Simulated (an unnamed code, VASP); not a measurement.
# Timings for SiN2Cl6: PBE and HSE06

The system is a crystal of composition SiN2Cl6. A run at the HSE06 level (9 atoms, 2×2×2 k mesh) needed 2.2 min in the unnamed code, on 2 threads of an Arm Neoverse V1.

Cell: 9 atoms, space group P-3m1, edges of 7.339, 7.339 and 6.086 Å, angles of 90°, 90° and 60°, 31.54 Å³ per atom. Single point with forces, stress, DOS, Bader charges, populations and fields on a grid, computed with the unnamed code. Settings: plane waves to 420 eV with PAW; a 2×2×2 k mesh; no spin polarisation. HSE06 took 2.2 min on 2 threads of an Arm Neoverse V1. Result: gap 0.13 eV, pressure 0.1 GPa, largest force 0.648 eV/Å.

The forces show that the atoms are well away from equilibrium.

The cell is the same as above. Single point with forces, stress and fields on a grid, run with VASP 6.6.1. Settings: plane waves to 600 eV with PAW (Cl, N, Si); a 6×6×6 k mesh; no spin polarisation; PBE. Result: no gap, pressure 0.9 GPa, largest force 0.803 eV/Å.

The forces show that the atoms are well away from equilibrium.

The HSE06 run was launched with `dft run input.yaml --threads 2 --pin off --max-ram 5120MiB --backend cpu --events-out ev --progress --plain --runs-dir out`.

Times are wall-clock times, each measured once on a host shared with other jobs, which makes it rough. The times of the unnamed code are those of a development build of December 2026. Gaps are read on the k mesh, which can miss the band edges. Results belong to these settings; their convergence is not shown here.
